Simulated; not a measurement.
# What PBE and PBE0 cost for Cu5H5

Cu5H5 has 10 atoms, and is taken here with a charge of +1 and with spin multiplicity 2. A run at the PBE0-D4/def2-TZVP level (255 basis functions) needed 90 s, on 4 threads of an Arm Neoverse V2.

Neighbour distances: Cu–Cu 2.37 to 2.38 Å, Cu–H 1.61 to 1.62 Å. Single points, run with an electronic-structure code. Settings: def2-TZVP (255 functions); unrestricted; no search from other starts. Each one ran with 4 threads of an Arm Neoverse V2.

| Method | Energy (hartree) | Wall time | Notes |
| --- | --- | --- | --- |
| PBE-D4 | −8204.26716 | 52 s | started from an earlier run |
| r²SCAN-D4 | −8205.41868 | 1.9 min | started from an earlier run |
| PBE0-D4 | −8204.20860 | 90 s |  |

No ratio to PBE-D4 is drawn for r²SCAN-D4 or PBE0-D4, because of different settings or a start from an earlier run.

The PBE0-D4 run was launched with `dft run in.yaml --threads 4 --pin off --events-out ev --progress --plain --max-ram 4787MiB`.

Each time is the wall time of a single run on a host shared with other jobs, which makes it rough. The times of the program are those of a development build of December 2026. The results hold for the settings shown, and need not be converged.
